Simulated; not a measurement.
# MoS2 at 2 levels of theory: results, times and hardware

The system is a periodic cell of composition MoS2. A run at the HSE06 level (24 atoms, 2×2×1 shifted k mesh) finished in 7.8 s, on one NVIDIA H100 GPU and 4 threads of an AMD EPYC 7R13 (Zen 3).

Cell: 24 atoms, space group P6_3/mmc, edges of 6.245, 6.245 and 12.083 Å, angles of 90°, 90° and 120°, 17.00 Å³ per atom. Single points with forces, computed with an electronic-structure code. Settings: plane waves to 420 eV with PAW (an earlier set); a 2×2×1 shifted k mesh; no spin polarisation. Each one ran with one NVIDIA H100 GPU and 4 threads of an AMD EPYC 7R13 (Zen 3).
- PBE: 1.6 s; gap 1.30 eV, largest force 0.001 eV/Å
- HSE06: 7.8 s; gap 1.89 eV, largest force 0.553 eV/Å

No ratio is drawn from the two times, since the runs differ in settings. From PBE to HSE06 the gap goes from 1.30 to 1.89 eV.

Each time is the wall time of a single run on a host shared with other jobs, which makes it rough. Other jobs may have used the GPU too. The times of the program are those of a development build of December 2026. Gaps are read on the k mesh, which can miss the band edges. Results belong to these settings; their convergence is not shown here.
